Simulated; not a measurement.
# The cost of calculations on CH4AlLiSe

CH4AlLiSe has 8 atoms, and is taken here as neutral and with spin multiplicity 1. A run at the CCSD(T)/def2-TZVP level (154 basis functions) took 35 s, on 2 threads of an Arm Neoverse V1. Every run below took under a minute.

Neighbour distances include: Al–Se 2.46 Å, C–Se 2.05 Å, Li–Se 2.41 Å, Al–C 1.95 Å. Single points, computed with an electronic-structure code. Hardware for each run: 2 threads of an Arm Neoverse V1.

| Method | Basis | Energy (hartree) | Correlation energy (hartree) | HOMO–LUMO gap (eV) | Dipole (D) | Wall time | Notes |
| --- | --- | --- | --- | --- | --- | --- | --- |
| PBE0 | def2-TZVPD (190 functions) | −2691.62530 | – | 5.16 | 5.02 | 7.2 s | also forces |
| CCSD(T) | def2-TZVP (154 functions) | −2690.10252 | −0.62183 | – | – | 35 s | 15 frozen orbitals |

No cost ratio is given, since the runs differ in settings.

Another geometry was used too. Neighbour distances include: Al–Se 2.40 Å, C–Se 2.10 Å, Li–Se 2.44 Å, Al–C 1.96 Å. Single point, computed with an electronic-structure code. Settings: def2-SVP (93 functions); no search from other starts. r²SCAN-D4 took 2.0 s on 2 threads of an Arm Neoverse V1. Result: energy −2691.60182 hartree.

The CCSD(T)/def2-TZVP run was launched with `dft run input.yaml --threads 2 --pin off --max-ram 4350MiB --events-out events.jsonl --progress --plain --runs-dir runs`.

Times are wall-clock times, each measured once on a shared host, where other jobs can slow it. The program was a development build of December 2026, and later builds may differ in speed. Unless noted, its times include a search for a lower state from other starts. Results belong to these settings; their convergence is not shown here.
